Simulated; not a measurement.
# C3H4AlClO3: results and run times by method

C3H4AlClO3 (SMILES C=C1C=[O+][Al-]([OH])([Cl])[O]1) has 12 atoms, and is taken here as neutral and with spin multiplicity 1. A run at the CCSD(T)/def2-SVP level (140 basis functions) took 53 s, on 2 threads of an Arm Neoverse V1. Every run below took under a minute.

Neighbour distances include: Al–Cl 2.11 Å, Al–O 1.70 to 1.95 Å, C–O 1.24 to 1.31 Å, C–C 1.35 to 1.46 Å. Single points, computed with an electronic-structure code. Each one ran with 2 threads of an Arm Neoverse V1.
- MP2 (def2-TZVPP, 326 functions; 16 frozen orbitals): 19 s; energy −1043.73726 hartree, correlation energy −1.42659 hartree
- CCSD(T) (def2-SVP, 140 functions; 16 frozen orbitals): 53 s; energy −1042.85405 hartree, correlation energy −1.20011 hartree

No cost ratio is given, since the runs differ in settings.

Another geometry was used too. Neighbour distances include: Al–Cl 2.03 Å, Al–O 1.64 to 2.03 Å, C–O 1.23 to 1.32 Å, C–C 1.35 to 1.46 Å. Single point, computed with an electronic-structure code. Settings: def2-SVP (140 functions); no search from other starts. r²SCAN-D4 took 3.9 s on 2 threads of an Arm Neoverse V1. Result: energy −1044.50633 hartree, HOMO–LUMO gap 2.76 eV.

The CCSD(T)/def2-SVP run was launched with `dft run input.yaml --threads 2 --pin off --max-ram 6090MiB --events-out events.jsonl --progress --plain --runs-dir runs`.

Times are wall-clock times, each measured once on a shared host, where other jobs can slow it. The program was a development build of December 2026, and later builds may differ in speed. Unless noted, its times include a search for a lower state from other starts. The results hold for the settings shown, and need not be converged.
